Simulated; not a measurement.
# CH12GeSi3: results and run times by method

CH12GeSi3 (SMILES C[SiH2][GeH2][SiH2][SiH3]) has 17 atoms, and is taken here as neutral and with spin multiplicity 1. A run at the CCSD(T)/def2-SVP level (160 basis functions) needed 26 s, on 4 threads of an Arm Neoverse V2.

Neighbour distances include: Ge–Si 2.40 Å, Si–Si 2.35 Å, Si–C 1.89 Å, Ge–H 1.56 Å. Single points, computed with an electronic-structure code. Each one ran with 4 threads of an Arm Neoverse V2.
- MP2 (def2-TZVPP, 373 functions; 25 frozen orbitals): 9.3 s; energy −2987.90028 hartree, correlation energy −0.82777 hartree
- CCSD(T) (def2-SVP, 160 functions; 25 frozen orbitals): 26 s; energy −2987.25642 hartree, correlation energy −0.79918 hartree

No cost ratio is given, since the runs differ in settings.

Another geometry was used too. Neighbour distances include: Ge–Si 2.35 to 2.36 Å, Si–Si 2.32 Å, Si–C 1.90 Å, Ge–H 1.52 Å. Single point, computed with an electronic-structure code. Settings: def2-SVP (160 functions); no search from other starts. r²SCAN-D4 took 2.0 s on 4 threads of an Arm Neoverse V2. Result: energy −2990.13008 hartree.

The CCSD(T)/def2-SVP run was launched with `dft run input.yaml --threads 4 --pin off --max-ram 7830MiB --events-out events.jsonl --progress --plain --runs-dir runs`.

Each time is the wall time of a single run on a shared host, where other jobs can slow it. The times of the program are those of a development build of December 2026. Unless noted, its times include a search for a lower state from other starts. Results belong to these settings; their convergence is not shown here.
